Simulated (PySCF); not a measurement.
# What ωB97X and PBE0 cost for C6H4FO

C6H4FO (SMILES [O-]c1cccc(F)c1) has 12 atoms, and is taken here with a charge of −1 and with spin multiplicity 1. An NMR calculation at the PBE0/pcSseg-1 level (156 basis functions) took 11 s in PySCF, on 1 thread of an AMD EPYC 7B13 (Zen 3). Every run below took under a minute.

Neighbour distances: C–F 1.37 Å, C–O 1.26 Å, C–C 1.38 to 1.45 Å, C–H 1.09 to 1.10 Å. NMR calculation, run with PySCF 2.14.0 (with in-house routines). Settings: pcSseg-1 (156 functions); density fitting. PBE0 took 11 s on 1 thread of an AMD EPYC 7B13 (Zen 3). Result: mean C shielding 51.6 ppm, mean H shielding 25.79 ppm, HOMO–LUMO gap 5.25 eV.

The geometry is the same as above. Single point, run with PySCF 2.14.0 (with in-house routines). Settings: ma-def2-TZVP (304 functions); density fitting. ωB97X-D3(BJ) took 21 s on 1 thread of an AMD EPYC 7B13 (Zen 3). Result: energy −406.43377 hartree, HOMO–LUMO gap 6.76 eV.

Each time is the wall time of a single run on a host shared with other jobs, which makes it rough. Results belong to these settings; their convergence is not shown here.
